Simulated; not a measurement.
What PBE and HSE06 cost for Si47C48Se

The system is a supercell of composition Si47C48Se with a charge of +1 per cell. A run at the HSE06 level (96 atoms, 1×1×1 shifted k mesh) took 2.3 min, on one NVIDIA H100 GPU and 2 threads of an AMD EPYC 7R13 (Zen 3). Every run below took under five minutes.

Cell: 96 atoms, edges of 9.234, 10.663 and 10.076 Å, angles of 90°, 10.33 Å³ per atom. Single points with forces, populations and analysis of states, computed with an electronic-structure code. Settings: a 1×1×1 shifted k mesh; spin-polarised; symmetry off.

Method  Basis        Gap (eV)  Largest force (eV/Å)  Net moment (μB)  Wall time  Hardware                                            Notes
LDA     PAW, 420 eV  0.18      0.056                 1.00             10 s       1 × NVIDIA H100 + 4 threads, AMD EPYC 7R13 (Zen 3)
PBE     PAW, 420 eV  0.27      0.123                 1.00             17 s       1 × NVIDIA H100 + 4 threads, AMD EPYC 7R13 (Zen 3)
r²SCAN  PAW, 500 eV  0.50      0.339                 1.00             17 s       1 × NVIDIA H100 + 4 threads, AMD EPYC 7R13 (Zen 3)
HSE06   PAW, 420 eV  –         0.220                 –                2.3 min    1 × NVIDIA H100 + 2 threads, AMD EPYC 7R13 (Zen 3)  also fields on a grid
PBE0    PAW, 420 eV  –         0.247                 –                75 s       1 × NVIDIA H100 + 4 threads, AMD EPYC 7R13 (Zen 3)

No ratio to PBE is drawn for r²SCAN, HSE06 or PBE0, because of different hardware or settings or searches for a lower state. At one k point in this cell, the results of HSE06 and PBE0 may be off.

The HSE06 run was launched with:
    dft run in.yaml --threads 2 --pin off --max-ram 30400MiB --runs-dir r --events-out ev --progress --plain --backend cuda --devices 0, --max-vram 18GiB

Times are wall-clock times, each measured once on a shared host, where other jobs can slow it. Other jobs may have used the GPU too. The times of the program are those of a development build of December 2026. With spin, its times can include a search for a lower state. Gaps lie between the cell's highest filled and lowest empty level on the k mesh. Results belong to these settings; their convergence is not shown here.
